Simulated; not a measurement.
# Timings for CH5AlClIn: r²SCAN and PBE0

CH5AlClIn has 9 atoms, and is taken here as neutral and with spin multiplicity 3, which need not be its ground state. A run at the PBE0/def2-TZVPD level (227 basis functions) took 21 s, on 2 threads of an Arm Neoverse V2. Every run below took under a minute.

Neighbour distances include: In–Cl 2.72 Å, In–Al 3.24 Å, Al–Cl 2.30 Å, Al–C 1.96 Å. Single point, run with an electronic-structure code. Settings: def2-TZVPD (227 functions); unrestricted; core potential. PBE0 took 21 s on 2 threads of an Arm Neoverse V2. Result: energy −933.58073 hartree.

Another geometry was used too. Neighbour distances include: In–Cl 2.71 Å, In–Al 3.24 Å, Al–Cl 2.30 Å, Al–C 1.96 Å. Single point, computed with an electronic-structure code. Settings: def2-SVP (101 functions); unrestricted; no search from other starts; core potential. r²SCAN-D4 took 4.8 s on 2 threads of an Arm Neoverse V2. Result: energy −933.60119 hartree.

The PBE0/def2-TZVPD run was launched with `dft run input.yaml --threads 2 --pin off --max-ram 4350MiB --events-out events.jsonl --progress --plain --runs-dir runs`.

Times are wall-clock times, each measured once on a host shared with other jobs, which makes it rough. The program was a development build of December 2026, and later builds may differ in speed. Unless noted, its times include a search for a lower state from other starts. Results belong to these settings; their convergence is not shown here.
